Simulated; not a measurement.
Au2S at 3 levels of theory: results, times and hardware

The system is a crystal of composition Au2S. A run at the HSE06 level (6 atoms, 4×4×4 k mesh) finished in 5.6 min, on 1 thread of an Intel Xeon at 2.7 GHz. Every run below took under ten minutes.

Cell: 6 atoms, space group Fd-3m, edges of 7.506 Å, angles of 60°, 49.83 Å³ per atom. Single points with forces and stress, run with an electronic-structure code. Settings: a 4×4×4 k mesh; no spin polarisation. Hardware for each run: 1 thread of an Intel Xeon at 2.7 GHz.

Method  Basis        Gap (eV)  Pressure (GPa)  Wall time  Notes
PBE     PAW, 420 eV  2.89      0.0             6.4 s
r²SCAN  PAW, 500 eV  3.30      −0.7            18 s
HSE06   PAW, 420 eV  4.03      −0.4            5.6 min    also DOS, populations and fields on a grid

No ratio to PBE is drawn for r²SCAN or HSE06, since the runs differ in settings. From PBE to HSE06 the gap goes from 2.89 to 4.03 eV.

The HSE06 run was launched with:
    dft run input.yaml --threads 1 --pin off --max-ram 2560MiB --backend cpu --events-out ev --progress --plain --runs-dir out

Times are wall-clock times, each measured once on a shared host, where other jobs can slow it. The times of the program are those of a development build of December 2026. Gaps are read on the k mesh, which can miss the band edges. Results belong to these settings; their convergence is not shown here.
